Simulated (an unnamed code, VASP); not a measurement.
# Timings for MgGaF5: r²SCAN

The system is a crystal of composition MgGaF5. A relaxation of cell and atoms at the r²SCAN+rVV10 level (7 atoms, 6×6×4 k mesh) finished in 14 min in VASP, with 1 MPI rank on an AMD EPYC (Zen 5).

Starting cell: 7 atoms, space group P4/mmm, edges of 3.455, 3.455 and 5.422 Å, angles of 90°, 9.25 Å³ per atom. Relaxation of cell and atoms, computed with VASP 6.6.1. Settings: plane waves to 600 eV with PAW (F, Ga_d, Mg); a 6×6×4 k mesh; no spin polarisation. r²SCAN+rVV10 took 14 min with 1 MPI rank on an AMD EPYC (Zen 5). Result: relaxed volume 9.01 Å³/atom, gap 1.04 eV.

The time of r²SCAN+rVV10 includes a first step with PBE, which took 41 s.

Starting cell: 7 atoms, space group P4/mmm, edges of 3.641, 3.641 and 6.447 Å, angles of 90°, 12.21 Å³ per atom. Relaxation of cell and atoms, run with the unnamed code. Settings: plane waves to 420 eV with PAW; a 6×6×4 k mesh; no spin polarisation; PBEsol. Result: relaxed volume 9.54 Å³/atom, gap 3.39 eV.

Each step of the r²SCAN+rVV10 run was launched with `mpirun -np 1 vasp_std > vasp.out`.

Each time is the wall time of a single run on a shared host, where other jobs can slow it. Gaps are read on the k mesh, which can miss the band edges. Results belong to these settings; their convergence is not shown here.
